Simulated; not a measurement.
# Rb3FeF6 at 2 levels of theory: results, times and hardware

The system is a crystal of composition Rb3FeF6. A run at the r²SCAN level (10 atoms, 4×4×4 k mesh) took 37 s, on 1 thread of an Arm Neoverse V2. Every run below took under a minute.

Cell: 10 atoms, space group Fm-3m, edges of 6.409 Å, angles of 60°, 18.61 Å³ per atom. Single points with forces, stress and populations, run with an electronic-structure code. Settings: a 4×4×4 k mesh; spin-polarised.
- PBE (plane waves to 420 eV with PAW): 20 s on 1 thread of an Arm Neoverse V1; gap 1.51 eV, pressure 2.9 GPa, largest force 0.278 eV/Å, net moment 5.00 μB
- r²SCAN (plane waves to 500 eV with PAW): 37 s on 1 thread of an Arm Neoverse V2; gap 2.75 eV, pressure 0.3 GPa, net moment 5.00 μB

No ratio is drawn from the two times, since the runs differ in hardware and settings.

The r²SCAN run was launched with `dft run input.yaml --threads 1 --pin off --max-ram 3072MiB --backend cpu --events-out ev --progress --plain --runs-dir out`.

Times are wall-clock times, each measured once on a host shared with other jobs, which makes it rough. The times of the program are those of a development build of December 2026. With spin, its times can include a search for a lower state. Gaps are read on the k mesh, which can miss the band edges. Some runs may not have reached the lowest state. Results belong to these settings; their convergence is not shown here.
